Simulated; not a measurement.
# The cost of calculations on AlSiNH4

AlSiNH4 has 7 atoms, and is taken here as neutral and with spin multiplicity 1. A run at the CCSD(T)/def2-TZVPP level (171 basis functions) took 19 s, on 2 threads of an Intel Xeon Platinum 8259CL (Cascade Lake). Every run below took under a minute.

Neighbour distances: Si–N 1.58 Å, Al–N 1.78 Å, Si–H 1.49 Å, H–H 0.75 Å. No bond of normal length joins AlSiNH2 and H2, which come within 3.44 Å. Single points, run with an electronic-structure code. Settings: def2-TZVPP (171 functions). Each run used 2 threads of an Intel Xeon Platinum 8259CL (Cascade Lake).
- PBE-D4: 2.0 s; energy −588.71948 hartree
- r²SCAN-D4: 3.4 s; energy −588.98144 hartree
- B3LYP-D4: 2.5 s; energy −589.13512 hartree
- PBE0-D4: 2.3 s; energy −588.76637 hartree, HOMO–LUMO gap 3.74 eV
- ωB97M-V: 6.5 s; energy −589.00956 hartree
- CCSD(T) (11 frozen orbitals): 19 s; energy −588.08205 hartree, correlation energy −0.45698 hartree

With matching settings and hardware, r²SCAN-D4 took about 1.7 times as long as PBE-D4, ωB97M-V about 3.2 times and CCSD(T) about 9.5 times.

The CCSD(T) run was launched with `dft run in.yaml --threads 2 --pin off --events-out ev --progress --plain --max-ram 4352MiB`.

Times are wall-clock times, each measured once on a host shared with other jobs, which makes it rough. The times of the program are those of a development build of December 2026. Unless noted, its times include a search for a lower state from other starts. The results hold for the settings shown, and need not be converged.
